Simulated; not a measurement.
What PBE and r²SCAN cost for HfPd2Al

The system is a crystal of composition HfPd2Al. A relaxation of cell and atoms at the r²SCAN level (4 atoms, 12×12×12 k mesh) took 59 s, on 1 thread of an Intel Xeon Platinum 8559C (Emerald Rapids).

Starting cell: 4 atoms, space group Fm-3m, edges of 4.550 Å, angles of 60°, 16.65 Å³ per atom. Relaxations of cell and atoms, computed with an electronic-structure code. Settings: a 12×12×12 k mesh; no spin polarisation.

Method  Basis        Relaxed volume (Å³/atom)  Gap (eV)  Wall time  Hardware
PBE     PAW, 420 eV  16.64                     none      43 s       1 thread, Arm Neoverse V1
r²SCAN  PAW, 500 eV  16.28                     none      59 s       1 thread, Intel Xeon Platinum 8559C (Emerald Rapids)

No cost ratio is given, since the runs differ in hardware and settings.

The r²SCAN run was launched with:
    dft run input.yaml --threads 1 --pin off --max-ram 2560MiB --backend cpu --events-out ev --progress --plain --runs-dir out

Times are wall-clock times, each measured once on a host shared with other jobs, which makes it rough. The times of the program are those of a development build of December 2026. The results hold for the settings shown, and need not be converged.
